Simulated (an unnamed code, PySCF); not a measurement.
# What CCSD(T) cost for C3H5BCl2

C3H5BCl2 (SMILES C=CCB(Cl)Cl) has 11 atoms, and is taken here as neutral and with spin multiplicity 1. A run at the CCSD(T)/def2-TZVPP level (278 basis functions) needed 3.9 min in the unnamed code, on 4 threads of an Arm Neoverse V2.

Neighbour distances: B–Cl 1.75 Å, C–C 1.33 to 1.50 Å, B–C 1.56 Å, C–H 1.08 to 1.10 Å. Single points, run with the unnamed code. Hardware for each run: 4 threads of an Arm Neoverse V2.

| Method | Basis | Energy (hartree) | Correlation energy (hartree) | HOMO–LUMO gap (eV) | Dipole (D) | Wall time | Notes |
| --- | --- | --- | --- | --- | --- | --- | --- |
| LDA | def2-TZVPP (278 functions) | −1058.36839 | – | 4.00 | – | 1.4 s |  |
| revPBE-D4 | def2-TZVPP (278 functions) | −1062.54295 | – | 4.12 | – | 2.4 s |  |
| B97M-V | def2-TZVPP (278 functions) | −1062.50615 | – | 4.70 | – | 11 s |  |
| r²SCAN-D4 | def2-TZVPP (278 functions) | −1062.57749 | – | 4.58 | 1.24 | 5.5 s | also forces |
| HSE06-D4 | def2-TZVPP (278 functions) | −1062.22546 | – | 5.38 | – | 3.9 s |  |
| LC-ωPBE | def2-TZVPP (278 functions) | −1062.36760 | – | 11.17 | – | 2.8 s |  |
| PBE0-D4 | def2-TZVPP (278 functions) | −1062.25031 | – | 6.16 | – | 3.7 s |  |
| PBE-QIDH | def2-TZVPP (278 functions) | −1062.05373 | – | – | – | 6.5 s | 14 frozen orbitals |
| MP2 | def2-QZVPP (518 functions) | −1061.42067 | −1.04366 | – | – | 23 s | 14 frozen orbitals |
| RPA@PBE | def2-TZVPP (278 functions) | −1061.88289 | −1.59889 | – | – | 6.0 s | 14 frozen orbitals |
| CCSD(T) | def2-TZVPP (278 functions) | −1061.41928 | −1.07352 | – | – | 3.9 min | 14 frozen orbitals |

With matching settings and hardware, PBE-QIDH/def2-TZVPP took about 4.5 times as long as LDA/def2-TZVPP, RPA@PBE/def2-TZVPP about 4.2 times and CCSD(T)/def2-TZVPP about 160 times. No ratio to LDA/def2-TZVPP is drawn for r²SCAN-D4/def2-TZVPP or MP2/def2-QZVPP, since the runs differ in settings.

Neighbour distances: B–Cl 1.75 Å, C–C 1.33 to 1.50 Å, B–C 1.56 Å, C–H 1.08 to 1.10 Å. Single points, computed with PySCF 2.14.0. Each one ran with 1 thread of an Intel Xeon at 2.5 GHz (Skylake/Cascade Lake).

| Method | Basis | Energy (hartree) | Correlation energy (hartree) | HOMO–LUMO gap (eV) | Dipole (D) | Notes |
| --- | --- | --- | --- | --- | --- | --- |
| PBE | pcseg-1 (117 functions) | −1062.00700 | – | 4.10 | 1.34 | also forces |
| HF | def2-SVP (117 functions) | −1059.88051 | – | 12.73 | 1.39 | also forces |
| PBE0 | def2-SVP (117 functions) | −1061.77595 | – | 6.33 | 1.15 | also forces |
| CCSD(T) | STO-3G (43 functions) | −1048.99397 | −0.28207 | – | – | 14 frozen orbitals |

The CCSD(T)/def2-TZVPP run was launched with `dft run in.yaml --threads 4 --pin off --events-out ev --progress --plain --max-ram 10444MiB`.

Times are wall-clock times, each measured once on a shared host, where other jobs can slow it. The unnamed code was a development build of December 2026, and later builds may differ in speed. Unless noted, its times include a search for a lower state from other starts. Results belong to these settings; their convergence is not shown here.
